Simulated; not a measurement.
# BPH6O3: results and run times by method

BPH6O3 (SMILES O[BH2-][PH+](O)O) has 11 atoms, and is taken here as neutral and with spin multiplicity 1. A run at the CCSD(T)/def2-SVP level (104 basis functions) needed 7.8 s, on 2 threads of an Arm Neoverse V2. Every run below took under ten seconds.

Neighbour distances include: P–O 1.60 to 1.62 Å, B–P 1.98 Å, B–O 1.47 Å, P–H 1.41 Å. Single points, run with an electronic-structure code. Each run used 2 threads of an Arm Neoverse V2.

| Method | Basis | Energy (hartree) | Correlation energy (hartree) | Wall time | Notes |
| --- | --- | --- | --- | --- | --- |
| MP2 | def2-TZVPP (250 functions) | −594.71060 | −1.01227 | 5.1 s | 9 frozen orbitals |
| CCSD(T) | def2-SVP (104 functions) | −594.10006 | −0.85312 | 7.8 s | 9 frozen orbitals |

No ratio is drawn from the two times, since the runs differ in settings.

Another geometry was used too. Neighbour distances include: P–O 1.60 Å, B–P 2.02 Å, B–O 1.46 Å, P–H 1.39 Å. Single point, run with an electronic-structure code. Settings: def2-SVP (104 functions); no search from other starts. r²SCAN-D4 took 1.6 s on 2 threads of an Arm Neoverse V2. Result: energy −595.07546 hartree, HOMO–LUMO gap 5.92 eV.

The CCSD(T)/def2-SVP run was launched with `dft run input.yaml --threads 2 --pin off --max-ram 5220MiB --events-out events.jsonl --progress --plain --runs-dir runs`.

Times are wall-clock times, each measured once on a host shared with other jobs, which makes it rough. The times of the program are those of a development build of December 2026. Unless noted, its times include a search for a lower state from other starts. Results belong to these settings; their convergence is not shown here.
